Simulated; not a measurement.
KTlSe at 3 levels of theory: results, times and hardware

The system is a crystal of composition KTlSe. A run at the r²SCAN level (6 atoms, 6×6×4 k mesh) finished in 60 s, on 1 thread of an Arm Neoverse N1, building on an earlier run. Every run below took under five minutes.

Cell: 6 atoms, space group P6_3/mmc, edges of 5.470, 5.470 and 7.461 Å, angles of 90°, 90° and 120°, 32.22 Å³ per atom. Single points, run with an electronic-structure code. Settings: a 6×6×4 k mesh; no spin polarisation. Each one ran with 1 thread of an Arm Neoverse N1.

Method  Basis        Gap (eV)  Pressure (GPa)  Wall time  Notes
LDA     PAW, 420 eV  1.36      −3.1            2.3 min    also forces, stress, bands on a path, DOS, Bader charges, populations and fields on a grid
PBE     PAW, 420 eV  1.48      0.0             2.4 min    also forces, stress, bands on a path, DOS, Bader charges and populations
r²SCAN  PAW, 500 eV  1.79      –               60 s       started from an earlier run; also analysis of states

No ratio to PBE is drawn for r²SCAN, since the runs differ in settings.

The r²SCAN run was launched with:
    dft run input.yaml --threads 1 --pin off --max-ram 2560MiB --backend cpu --events-out ev --progress --plain --runs-dir out

Each time is the wall time of a single run on a shared host, where other jobs can slow it. The program was a development build of December 2026, and later builds may differ in speed. Gaps are read on the k mesh, which can miss the band edges. Results belong to these settings; their convergence is not shown here.
